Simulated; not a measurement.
# The cost of calculations on W3O5

W3O5 has 8 atoms, and is taken here with a charge of +1 and with spin multiplicity 2. A run at the PBE0-D4/def2-TZVP level (275 basis functions) needed 42 s, on 4 threads of an AMD EPYC 9R45 (Zen 5). Every run below took under a minute.

Neighbour distances: W–W 2.52 to 2.60 Å, W–O 1.72 to 2.03 Å. Single points, computed with an electronic-structure code. Settings: def2-TZVP (275 functions); unrestricted; no search from other starts; core potential. Each run used 4 threads of an AMD EPYC 9R45 (Zen 5).

| Method | Energy (hartree) | Wall time | Notes |
| --- | --- | --- | --- |
| PBE-D4 | −577.36557 | 13 s | started from an earlier run |
| r²SCAN-D4 | −577.50963 | 27 s | started from an earlier run |
| PBE0-D4 | −577.11306 | 42 s |  |

No ratio to PBE-D4 is drawn for r²SCAN-D4 or PBE0-D4, because of different settings or a start from an earlier run. ⟨S²⟩ of the unrestricted determinant reaches 0.92, against 0.75 for a pure spin state.

The PBE0-D4 run was launched with `dft run in.yaml --threads 4 --pin off --events-out ev --progress --plain --max-ram 4787MiB`.

Each time is the wall time of a single run on a host shared with other jobs, which makes it rough. The times of the program are those of a development build of December 2026. Results belong to these settings; their convergence is not shown here.
